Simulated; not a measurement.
WH2O at 9 levels of theory: results, times and hardware

WH2O has 4 atoms, and is taken here with a charge of +1 and with spin multiplicity 2. A run at the RPA@PBE/def2-SVP level (56 basis functions) finished in 52 s, on 1 thread of an AMD EPYC 7R13 (Zen 3). Every run below took under five minutes.

Neighbour distances: W–O 2.08 Å, O–H 0.97 Å. Single points, computed with an electronic-structure code. Settings: def2-SVP (56 functions); unrestricted; core potential. Each one ran with 1 thread of an AMD EPYC 7R13 (Zen 3).

Method   Energy (hartree)  Correlation energy (hartree)  Wall time  Notes
PBE      −142.97935        –                             38 s
B97M-V   −142.98613        –                             2.6 min
r²SCAN   −143.03100        –                             63 s       also forces
HF       −142.03522        –                             9.5 s
B3LYP    −143.05629        –                             31 s
PBE0     −142.94094        –                             38 s       also forces
ωB97M-V  −142.91043        –                             3.1 min    also forces
B2PLYP   −142.75962        –                             90 s       5 frozen orbitals
RPA@PBE  −142.45841        −0.44746                      52 s       5 frozen orbitals

No ratio to PBE is drawn for the higher levels, because of different settings or searches for a lower state. ⟨S²⟩ of the unrestricted determinant reaches 2.68, against 0.75 for a pure spin state.

The RPA@PBE run was launched with:
    dft run in.yaml --threads 1 --pin off --events-out ev --progress --plain --max-ram 4096MiB --backend cpu

Times are wall-clock times, each measured once on a host shared with other jobs, which makes it rough. The program was a development build of December 2026, and later builds may differ in speed. Unless noted, its times include a search for a lower state from other starts. Results belong to these settings; their convergence is not shown here.
